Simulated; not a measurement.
# What BLYP and CCSD(T) cost for CH5GaN2

CH5GaN2 (SMILES N=[CH][GaH][NH2]) has 9 atoms, and is taken here as neutral and with spin multiplicity 1. A run at the CCSD(T)/def2-QZVPP level (410 basis functions) finished in 27 s, on one NVIDIA H100 GPU and 2 threads of an AMD EPYC 7R13 (Zen 3).

Neighbour distances include: Ga–N 1.81 Å, Ga–C 1.99 Å, C–N 1.27 Å, Ga–H 1.56 Å. Single points, run with an electronic-structure code.

| Method | Basis | Energy (hartree) | Correlation energy (hartree) | HOMO–LUMO gap (eV) | Dipole (D) | Wall time | Hardware | Notes |
| --- | --- | --- | --- | --- | --- | --- | --- | --- |
| BLYP-D4 | def2-TZVPP (211 functions) | −2075.55300 | – | 3.25 | – | 1.9 s | 2 threads, AMD EPYC 7R13 (Zen 3) |  |
| revPBE-D4 | def2-TZVPP (211 functions) | −2075.35303 | – | 3.28 | – | 1.9 s | 2 threads, AMD EPYC 7R13 (Zen 3) |  |
| B97M-V | def2-TZVPP (211 functions) | −2075.13084 | – | 3.82 | – | 8.0 s | 2 threads, AMD EPYC 7R13 (Zen 3) |  |
| r²SCAN-D4 | def2-TZVPP (211 functions) | −2075.42292 | – | 3.66 | 0.76 | 4.4 s | 2 threads, AMD EPYC 7R13 (Zen 3) | also forces |
| HSE06-D4 | def2-TZVPP (211 functions) | −2075.08277 | – | 4.73 | – | 3.2 s | 2 threads, AMD EPYC 7R13 (Zen 3) |  |
| LC-ωPBE | def2-TZVPP (211 functions) | −2075.17116 | – | 10.42 | – | 2.5 s | 2 threads, AMD EPYC 7R13 (Zen 3) |  |
| PBE0-D4 | def2-TZVPP (211 functions) | −2075.09168 | – | 5.51 | – | 3.2 s | 2 threads, AMD EPYC 7R13 (Zen 3) |  |
| PBE-QIDH | def2-TZVPP (211 functions) | −2074.72720 | – | – | – | 6.0 s | 2 threads, AMD EPYC 7R13 (Zen 3) | 12 frozen orbitals |
| RPA@PBE | def2-TZVPP (211 functions) | −2074.19298 | −1.28208 | – | – | 7.0 s | 2 threads, AMD EPYC 7R13 (Zen 3) | 12 frozen orbitals |
| CCSD(T) | def2-TZVPP (211 functions) | −2073.83590 | −0.86311 | – | – | 8.0 s | 1 × NVIDIA H100 + 2 threads, AMD EPYC 7R13 (Zen 3) | 12 frozen orbitals |
| CCSD(T) | def2-QZVPP (410 functions) | −2074.15111 | −1.13061 | – | – | 27 s | 1 × NVIDIA H100 + 2 threads, AMD EPYC 7R13 (Zen 3) | 12 frozen orbitals |

At the same numerical settings on the same kind of machine, B97M-V/def2-TZVPP took about 4.2 times as long as BLYP-D4/def2-TZVPP, and PBE0-D4/def2-TZVPP about 1.7 times. No ratio to BLYP-D4/def2-TZVPP is drawn for the other higher levels, because of different hardware or settings or possibly different loads on the hosts.

The CCSD(T)/def2-QZVPP run was launched with `dft run in.yaml --threads 2 --pin off --events-out ev --progress --plain --max-ram 32768MiB --backend cuda --devices 0, --max-vram 18GiB`.

Times are wall-clock times, each measured once on a shared host, where other jobs can slow it. Other jobs may have used the GPU too. The program was a development build of December 2026, and later builds may differ in speed. Unless noted, its times include a search for a lower state from other starts. Results belong to these settings; their convergence is not shown here.
